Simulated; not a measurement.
The cost of calculations on Nb4GaSe8

The system is a crystal of composition Nb4GaSe8. A run at the HSE06 level (13 atoms, 4×4×4 k mesh) took 6.8 min, on 8 threads of an Intel Xeon at 2.7 GHz. Every run below took under ten minutes.

Starting cell: 13 atoms, space group F-43m, edges of 7.450 Å, angles of 60°, 22.49 Å³ per atom. Relaxations of cell and atoms, computed with an electronic-structure code. Settings: a 6×6×6 k mesh; no spin polarisation. Each run used 4 threads of an Intel Xeon Platinum 8488C (Sapphire Rapids).

Method      Basis        Relaxed volume (Å³/atom)  Gap (eV)  Wall time
LDA         PAW, 420 eV  20.89                     none      72 s
PBE-D3(BJ)  PAW, 420 eV  21.46                     none      69 s
r²SCAN      PAW, 500 eV  22.20                     none      1.7 min

No ratio to PBE-D3(BJ) is drawn for r²SCAN, since the runs differ in settings.

Another cell: 13 atoms, space group F-43m, edges of 7.329 Å, angles of 60°, 21.41 Å³ per atom. Single points with forces, stress and bands on a path, run with an electronic-structure code. Settings: plane waves to 420 eV with PAW; no spin polarisation.

Method  k mesh  Gap (eV)  Pressure (GPa)  Largest force (eV/Å)  Wall time  Hardware                          Notes
PBEsol  6×6×6   none      0.0             0.001                 43 s       4 threads, Intel Xeon at 2.7 GHz  also DOS and fields on a grid
HSE06   4×4×4   none      1.2             0.242                 6.8 min    8 threads, Intel Xeon at 2.7 GHz

No cost ratio is given, since the runs differ in hardware and settings.

The HSE06 run was launched with:
    dft run input.yaml --threads 8 --pin off --max-ram 20480MiB --backend cpu --events-out ev --progress --plain --runs-dir out

Times are wall-clock times, each measured once on a host shared with other jobs, which makes it rough. The program was a development build of December 2026, and later builds may differ in speed. The results hold for the settings shown, and need not be converged.
